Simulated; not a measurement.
# How long does CCSD(T) take for C2H3NO?

C2H3NO (SMILES OC1=CN1) has 7 atoms, and is taken here as neutral and with spin multiplicity 1. A run at the CCSD(T)/def2-TZVPP level (166 basis functions) took 25 s, on 2 threads of an Arm Neoverse V2.

Neighbour distances include: C–O 1.31 Å, C–N 1.43 to 1.59 Å, C–C 1.27 Å, O–H 0.96 Å. Single points, computed with an electronic-structure code. Each one ran with 2 threads of an Arm Neoverse V2.

| Method | Basis | Energy (hartree) | Correlation energy (hartree) | HOMO–LUMO gap (eV) | Dipole (D) | Wall time | Notes |
| --- | --- | --- | --- | --- | --- | --- | --- |
| LDA | def2-TZVPP (166 functions) | −206.25402 | – | 4.09 | – | 0.70 s |  |
| BLYP-D4 | def2-TZVPP (166 functions) | −207.89759 | – | 4.08 | – | 1.1 s |  |
| B97M-V | def2-TZVPP (166 functions) | −207.90911 | – | 4.79 | – | 5.5 s |  |
| r²SCAN-D4 | def2-TZVPP (166 functions) | −207.82751 | – | 4.66 | 1.47 | 2.6 s | also forces |
| BHLYP-D4 | def2-TZVPP (166 functions) | −207.81779 | – | 8.25 | – | 1.5 s |  |
| HSE06-D4 | def2-TZVPP (166 functions) | −207.69779 | – | 5.65 | – | 1.6 s |  |
| PBE0-D4 | def2-TZVPP (166 functions) | −207.70825 | – | 6.43 | – | 1.4 s |  |
| B2PLYP | def2-TZVPP (166 functions) | −207.78028 | – | – | – | 2.6 s | 4 frozen orbitals |
| MP2 | def2-QZVPP (318 functions) | −207.55041 | −0.81130 | – | – | 9.5 s | 4 frozen orbitals |
| RPA@PBE | def2-TZVPP (166 functions) | −207.85948 | −1.17139 | – | – | 2.4 s | 4 frozen orbitals |
| CCSD(T) | def2-TZVPP (166 functions) | −207.53387 | −0.80432 | – | – | 25 s | 4 frozen orbitals |

At the same numerical settings on the same kind of machine, B2PLYP/def2-TZVPP took about 2.4 times as long as BLYP-D4/def2-TZVPP, RPA@PBE/def2-TZVPP about 2.1 times and CCSD(T)/def2-TZVPP about 23 times. No ratio to BLYP-D4/def2-TZVPP is drawn for r²SCAN-D4/def2-TZVPP or MP2/def2-QZVPP, since the runs differ in settings.

The CCSD(T)/def2-TZVPP run was launched with `dft run in.yaml --threads 2 --pin off --events-out ev --progress --plain --max-ram 4352MiB`.

Times are wall-clock times, each measured once on a shared host, where other jobs can slow it. The times of the program are those of a development build of December 2026. Unless noted, its times include a search for a lower state from other starts. The results hold for the settings shown, and need not be converged.
